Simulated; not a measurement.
C3H4BFO at 11 levels of theory: results, times and hardware

C3H4BFO (SMILES FB1C=COC1) has 10 atoms, and is taken here as neutral and with spin multiplicity 1. A run at the CCSD(T)/def2-TZVPP level (242 basis functions) needed 1.7 min, on 4 threads of an Intel Xeon Platinum 8488C (Sapphire Rapids). Every run below took under five minutes.

Neighbour distances include: B–F 1.33 Å, C–O 1.33 to 1.44 Å, C–C 1.35 Å, B–C 1.51 to 1.58 Å. Single points, run with an electronic-structure code. Each one ran with 4 threads of an Intel Xeon Platinum 8488C (Sapphire Rapids).

Method      Basis                       Energy (hartree)  Correlation energy (hartree)  HOMO–LUMO gap (eV)  Dipole (D)  Wall time  Notes
BLYP-D4     def2-TZVPP (242 functions)  −316.75196        –                             4.28                –           1.9 s
revPBE-D4   def2-TZVPP (242 functions)  −316.74166        –                             4.33                –           1.7 s
B97M-V      def2-TZVPP (242 functions)  −316.77575        –                             4.82                –           5.5 s
r²SCAN-D4   def2-TZVPP (242 functions)  −316.65570        –                             4.75                1.20        3.0 s      also forces
HSE06-D4    def2-TZVPP (242 functions)  −316.45638        –                             5.64                –           2.4 s
PBE0-D4     def2-TZVPP (242 functions)  −316.47237        –                             6.43                –           2.6 s
r²SCAN0-D4  def2-TZVPP (242 functions)  −316.61678        –                             6.72                –           3.1 s
B2PLYP      def2-TZVPP (242 functions)  −316.58675        –                             –                   –           5.5 s      6 frozen orbitals
MP2         def2-SVPD (158 functions)   −315.60474        −0.86755                      –                   –           4.7 s      6 frozen orbitals; also forces
RPA@PBE     def2-TZVPP (242 functions)  −316.67648        −1.64794                      –                   –           4.4 s      6 frozen orbitals
CCSD(T)     def2-TZVPP (242 functions)  −316.21144        −1.11597                      –                   –           1.7 min    6 frozen orbitals

With matching settings and hardware, B2PLYP/def2-TZVPP took about 2.9 times as long as BLYP-D4/def2-TZVPP, RPA@PBE/def2-TZVPP about 2.3 times and CCSD(T)/def2-TZVPP about 54 times. No ratio to BLYP-D4/def2-TZVPP is drawn for r²SCAN-D4/def2-TZVPP or MP2/def2-SVPD, since the runs differ in settings.

The CCSD(T)/def2-TZVPP run was launched with:
    dft run in.yaml --threads 4 --pin off --events-out ev --progress --plain --max-ram 10444MiB

Each time is the wall time of a single run on a shared host, where other jobs can slow it. The times of the program are those of a development build of December 2026. Unless noted, its times include a search for a lower state from other starts. Results belong to these settings; their convergence is not shown here.
